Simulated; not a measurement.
# The cost of calculations on MgAg6

MgAg6 has 7 atoms, and is taken here with a charge of +1 and with spin multiplicity 2. A run at the RPA@PBE/def2-TZVP level (272 basis functions) needed 51 s, on 4 threads of an Arm Neoverse V1, building on an earlier run.

Neighbour distances: Ag–Ag 2.76 to 3.17 Å, Mg–Ag 2.71 to 3.28 Å. Single points, run with an electronic-structure code. Settings: def2-TZVP (272 functions); unrestricted; no search from other starts; core potential; started from an earlier run. Each one ran with 4 threads of an Arm Neoverse V1.

| Method | Energy (hartree) | Correlation energy (hartree) | Wall time | Notes |
| --- | --- | --- | --- | --- |
| PBE-D4 | −1082.00142 | – | 17 s | also forces |
| B97M-V | −1081.92655 | – | 61 s |  |
| r²SCAN-D4 | −1082.30223 | – | 38 s |  |
| BHLYP-D4 | −1081.42825 | – | 29 s |  |
| LC-ωPBE | −1081.99644 | – | 34 s |  |
| PBE0-D4 | −1081.88478 | – | 28 s |  |
| MP2 | −1079.39352 | −3.17281 | 47 s | 1 frozen orbital |
| RPA@PBE | −1080.18185 | −4.11243 | 51 s | 1 frozen orbital |

No ratio to PBE-D4 is drawn for the higher levels, since the runs differ in settings.

The RPA@PBE run was launched with `dft run in.yaml --threads 4 --pin off --events-out ev --progress --plain --max-ram 4787MiB`.

Times are wall-clock times, each measured once on a shared host, where other jobs can slow it. The program was a development build of December 2026, and later builds may differ in speed. The results hold for the settings shown, and need not be converged.
